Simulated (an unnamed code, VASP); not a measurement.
# The cost of calculations on CuSnF6

The system is a crystal of composition CuSnF6. A run at the r²SCAN+U level (8 atoms, 5×5×5 k mesh) needed 91 s in the unnamed code, on 8 threads of an Arm Neoverse V2.

Cell: 8 atoms, space group R-3, edges of 5.477 Å, angles of 55.9°, 13.12 Å³ per atom. Single points with forces, stress and populations, run with the unnamed code. Settings: spin-polarised.
- PBE (plane waves to 420 eV with PAW; 6×6×6 mesh): 44 s on 1 thread of an Arm Neoverse V1; no gap, pressure 1.3 GPa, largest force 1.536 eV/Å, net moment 1.00 μB
- r²SCAN+U (plane waves to 500 eV with PAW; 5×5×5 mesh; U = 2 eV on Cu; also fields on a grid): 91 s on 8 threads of an Arm Neoverse V2; gap 1.22 eV, pressure −5.1 GPa, largest force 1.902 eV/Å, net moment 1.00 μB

No ratio is drawn from the two times, since the runs differ in hardware and settings. The forces show that the atoms are well away from equilibrium.

Starting cell: 8 atoms, space group R-3, edges of 5.521 Å, angles of 55.9°, 13.44 Å³ per atom. Relaxation of cell and atoms, computed with VASP 6.6.1. Further output: populations. Settings: plane waves to 600 eV with PAW (Cu, F, Sn_d); a 4×4×4 k mesh; spin-polarised; r²SCAN. Result: relaxed volume 12.87 Å³/atom, no gap, net moment 1.00 μB.

The r²SCAN+U run was launched with `dft run input.yaml --threads 8 --pin off --max-ram 12288MiB --backend cpu --events-out ev --progress --plain --runs-dir out`.

Each time is the wall time of a single run on a shared host, where other jobs can slow it. The times of the unnamed code are those of a development build of December 2026. With spin, its times can include a search for a lower state. Gaps are read on the k mesh, which can miss the band edges. The results hold for the settings shown, and need not be converged.
